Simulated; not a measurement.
# Timings for GeSi2H6: r²SCAN, CCSD(T) and more

GeSi2H6 (SMILES [SiH3][Ge][SiH3]) has 9 atoms, and is taken here as neutral and with spin multiplicity 1. A run at the CCSD(T)/def2-TZVP level (158 basis functions) finished in 28 s, on 2 threads of an Intel Xeon at 2.7 GHz. Every run below took under a minute.

Neighbour distances: Ge–Si 2.46 Å, Si–H 1.51 to 1.52 Å. Single points, computed with an electronic-structure code. Hardware for each run: 2 threads of an Intel Xeon at 2.7 GHz.

| Method | Basis | Energy (hartree) | Correlation energy (hartree) | HOMO–LUMO gap (eV) | Dipole (D) | Wall time | Notes |
| --- | --- | --- | --- | --- | --- | --- | --- |
| PBE0 | def2-TZVPD (194 functions) | −2659.05517 | – | 3.26 | 0.53 | 6.9 s | also forces |
| CCSD(T) | def2-TZVP (158 functions) | −2657.24522 | −0.54519 | – | – | 28 s | 19 frozen orbitals |

No ratio is drawn from the two times, since the runs differ in settings.

Another geometry was used too. Neighbour distances: Ge–Si 2.41 Å, Si–H 1.47 to 1.48 Å. Single point, run with an electronic-structure code. Settings: def2-SVP (98 functions); no search from other starts. r²SCAN-D4 took 1.9 s on 2 threads of an Intel Xeon at 2.7 GHz. Result: energy −2659.03396 hartree.

The CCSD(T)/def2-TZVP run was launched with `dft run input.yaml --threads 2 --pin off --max-ram 4350MiB --events-out events.jsonl --progress --plain --runs-dir runs`.

Times are wall-clock times, each measured once on a host shared with other jobs, which makes it rough. The times of the program are those of a development build of December 2026. Unless noted, its times include a search for a lower state from other starts. Results belong to these settings; their convergence is not shown here.
